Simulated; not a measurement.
# How long does PBE0 take for K2S2?

K2S2 has 4 atoms, and is taken here as neutral and with spin multiplicity 3, which need not be its ground state. A run at the PBE0-D4/def2-TZVPD level (164 basis functions) needed 16 s, on 4 threads of an Arm Neoverse V1.

Neighbour distances: K–K 4.35 Å, K–S 2.94 Å, S–S 2.16 Å. Single points, run with an electronic-structure code. Settings: def2-TZVPD (164 functions); unrestricted; no search from other starts. Each run used 4 threads of an Arm Neoverse V1.

| Method | Energy (hartree) | Wall time | Notes |
| --- | --- | --- | --- |
| PBE-D4 | −1995.53587 | 4.8 s | started from an earlier run |
| r²SCAN-D4 | −1996.17743 | 25 s | started from an earlier run |
| PBE0-D4 | −1995.68680 | 16 s |  |

No ratio to PBE-D4 is drawn for r²SCAN-D4 or PBE0-D4, because of different settings or a start from an earlier run.

The PBE0-D4 run was launched with `dft run in.yaml --threads 4 --pin off --events-out ev --progress --plain --max-ram 3916MiB`.

Each time is the wall time of a single run on a host shared with other jobs, which makes it rough. The program was a development build of December 2026, and later builds may differ in speed. Results belong to these settings; their convergence is not shown here.
